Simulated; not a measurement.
AlH3O2ClF at 2 levels of theory: results, times and hardware

AlH3O2ClF has 8 atoms, and is taken here as neutral and with spin multiplicity 1. A geometry optimisation at the PBE0/6-31G* level (89 basis functions) needed 2.9 min, on 2 threads of an AMD EPYC 7571.

Neighbour distances at the start: Al–Cl 2.20 Å, Al–F 1.64 Å, Al–O 1.70 Å, O–H 0.96 to 0.99 Å. No bond of normal length joins AlHOClF and H2O, which come within 2.57 Å. Geometry optimisation, run with an electronic-structure code. Settings: 6-31G* (89 functions). PBE0 took 2.9 min on 2 threads of an AMD EPYC 7571. Result: energy −954.39451 hartree, dipole 4.19 D.

Neighbour distances at the start: Al–Cl 2.11 Å, Al–F 1.68 Å, Al–O 1.71 Å, O–H 0.97 to 0.99 Å. No bond of normal length joins AlHOClF and H2O, which come within 2.12 Å. Geometry optimisation, run with an electronic-structure code. Settings: 6-31G* (89 functions). PBE-D4 took 18 s on 2 threads of an Arm Neoverse V2. Result: energy −954.32936 hartree, dipole 3.87 D.

The PBE0 run was launched with:
    dft run input.yaml --threads 2 --pin off --max-ram 3072MiB --backend cpu --events-out ev --progress --plain --runs-dir out

Times are wall-clock times, each measured once on a shared host, where other jobs can slow it. The times of the program are those of a development build of December 2026. Unless noted, its times include a search for a lower state from other starts. Results belong to these settings; their convergence is not shown here.
